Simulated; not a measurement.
SiPH3: results and run times by method

SiPH3 has 5 atoms, and is taken here as neutral and with spin multiplicity 1. A run at the CCSDT(Q)/cc-pVDZ level (51 basis functions) took 9.0 s, on 1 thread of an Arm Neoverse V1. Every run below took under ten seconds.

Neighbour distances: Si–P 2.06 Å, P–H 1.54 Å, Si–H 1.50 to 1.77 Å. Single points, computed with an electronic-structure code. Each run used 1 thread of an Arm Neoverse V1.

Method    Basis                    Energy (hartree)  Correlation energy (hartree)  HOMO–LUMO gap (eV)  Dipole (D)  Wall time  Notes
PBE       cc-pVDZ (51 functions)   −632.24478        –                             1.28                –           1.5 s
r²SCAN    cc-pVDZ (51 functions)   −632.50188        –                             –                   2.29        2.0 s      also forces
HF        cc-pVDZ (51 functions)   −631.32821        –                             8.83                –           0.33 s
B3LYP     cc-pVDZ (51 functions)   −632.59649        –                             –                   –           0.93 s
ωB97M-V   cc-pVDZ (51 functions)   −632.50672        –                             7.21                2.29        5.0 s      also forces
ωB97X-V   cc-pVDZ (51 functions)   −632.45307        –                             –                   –           3.7 s
B2PLYP    cc-pVDZ (51 functions)   −632.29079        –                             –                   –           1.4 s      10 frozen orbitals
MP2       def2-SVP (51 functions)  −631.35877        −0.23076                      –                   –           0.30 s     no frozen orbitals
RPA@PBE   cc-pVDZ (51 functions)   −631.71474        −0.40756                      –                   –           2.6 s      10 frozen orbitals
CCSD(T)   cc-pVDZ (51 functions)   −631.58847        −0.26026                      –                   –           1.5 s      10 frozen orbitals; also forces
BCCD(T)   cc-pVDZ (51 functions)   −631.58851        −0.26030                      –                   –           0.81 s     10 frozen orbitals
CCSDT(Q)  cc-pVDZ (51 functions)   −631.59020        −0.26198                      –                   –           9.0 s      10 frozen orbitals

With matching settings and hardware, B2PLYP/cc-pVDZ took about 0.88 times as long as PBE/cc-pVDZ, RPA@PBE/cc-pVDZ about 1.7 times and CCSDT(Q)/cc-pVDZ about 5.9 times. A ratio under one can come from fewer iterations or a quieter host. No ratio to PBE/cc-pVDZ is drawn for some of the others, because of different settings or a very short run. CCSDT(Q)/cc-pVDZ lies 1.73 millihartree below CCSD(T)/cc-pVDZ.

The CCSDT(Q)/cc-pVDZ run was launched with:
    dft run in.yaml --threads 1 --pin off --events-out ev --progress --plain --max-ram 2393MiB

Times are wall-clock times, each measured once on a host shared with other jobs, which makes it rough. The program was a development build of December 2026, and later builds may differ in speed. Unless noted, its times include a search for a lower state from other starts. The results hold for the settings shown, and need not be converged.
